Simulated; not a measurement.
# Hf2SF6: results and run times by method

Hf2SF6 has 9 atoms, and is taken here as neutral and with spin multiplicity 1. A run at the CCSD(T)/def2-SVP level (166 basis functions) took 3.4 min, on 4 threads of an Arm Neoverse V1, building on an earlier run. Every run below took under five minutes.

Neighbour distances: Hf–Hf 3.47 Å, Hf–S 2.38 to 2.53 Å, Hf–F 1.91 to 2.44 Å. Single points, computed with an electronic-structure code. Settings: no search from other starts; core potential; started from an earlier run. Each run used 4 threads of an Arm Neoverse V1.

| Method | Basis | Energy (hartree) | Correlation energy (hartree) | HOMO–LUMO gap (eV) | Dipole (D) | Wall time | Notes |
| --- | --- | --- | --- | --- | --- | --- | --- |
| PBE-D4 | def2-TZVP (303 functions) | −1093.54781 | – | 4.05 | – | 5.5 s |  |
| revPBE-D4 | def2-TZVP (303 functions) | −1094.05800 | – | 4.10 | – | 5.5 s |  |
| B97M-V | def2-TZVP (303 functions) | −1093.92921 | – | 4.56 | – | 23 s |  |
| r²SCAN-D4 | def2-TZVP (303 functions) | −1094.01623 | – | 4.55 | – | 12 s |  |
| PBE0-D4 | def2-TZVP (303 functions) | −1093.49050 | – | 6.04 | 2.70 | 15 s | also forces |
| PBE-QIDH | def2-TZVP (303 functions) | −1093.14686 | – | – | – | 18 s | 11 frozen orbitals |
| MP2 | def2-TZVP (303 functions) | −1092.29742 | −2.24623 | – | – | 11 s | 11 frozen orbitals |
| RPA@PBE | def2-TZVP (303 functions) | −1093.19564 | −3.31142 | – | – | 21 s | 11 frozen orbitals |
| CCSD(T) | def2-SVP (166 functions) | −1090.86919 | −1.73609 | – | – | 3.4 min | 11 frozen orbitals |

No ratio to PBE-D4/def2-TZVP is drawn for the higher levels, because of different settings or a start from an earlier run.

The CCSD(T)/def2-SVP run was launched with `dft run in.yaml --threads 4 --pin off --events-out ev --progress --plain --max-ram 4787MiB`.

Times are wall-clock times, each measured once on a host shared with other jobs, which makes it rough. The times of the program are those of a development build of December 2026. Results belong to these settings; their convergence is not shown here.
